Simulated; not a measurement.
# How long does CCSD(T) take for C4H9BF2?

C4H9BF2 (SMILES CCCCB(F)F) has 16 atoms, and is taken here as neutral and with spin multiplicity 1. A run at the CCSD(T)/def2-SVP level (143 basis functions) needed 32 s, on 4 threads of an Arm Neoverse V1. Every run below took under a minute.

Neighbour distances: B–F 1.33 Å, C–C 1.53 to 1.54 Å, B–C 1.57 Å, C–H 1.10 to 1.11 Å. Single points, run with an electronic-structure code. Hardware for each run: 4 threads of an Arm Neoverse V1.
- MP2 (def2-TZVPP, 343 functions; 7 frozen orbitals): 7.8 s; energy −381.86671 hartree, correlation energy −1.29007 hartree
- CCSD(T) (def2-SVP, 143 functions; 7 frozen orbitals): 32 s; energy −381.24307 hartree, correlation energy −1.11303 hartree

No cost ratio is given, since the runs differ in settings.

Another geometry was used too. Neighbour distances: B–F 1.32 Å, C–C 1.52 to 1.54 Å, B–C 1.58 Å, C–H 1.09 Å. Single point, computed with an electronic-structure code. Settings: def2-SVP (143 functions); no search from other starts. r²SCAN-D4 took 1.8 s on 4 threads of an Arm Neoverse V1. Result: energy −382.02794 hartree.

The CCSD(T)/def2-SVP run was launched with `dft run input.yaml --threads 4 --pin off --max-ram 7830MiB --events-out events.jsonl --progress --plain --runs-dir runs`.

Each time is the wall time of a single run on a shared host, where other jobs can slow it. The times of the program are those of a development build of December 2026. Unless noted, its times include a search for a lower state from other starts. Results belong to these settings; their convergence is not shown here.
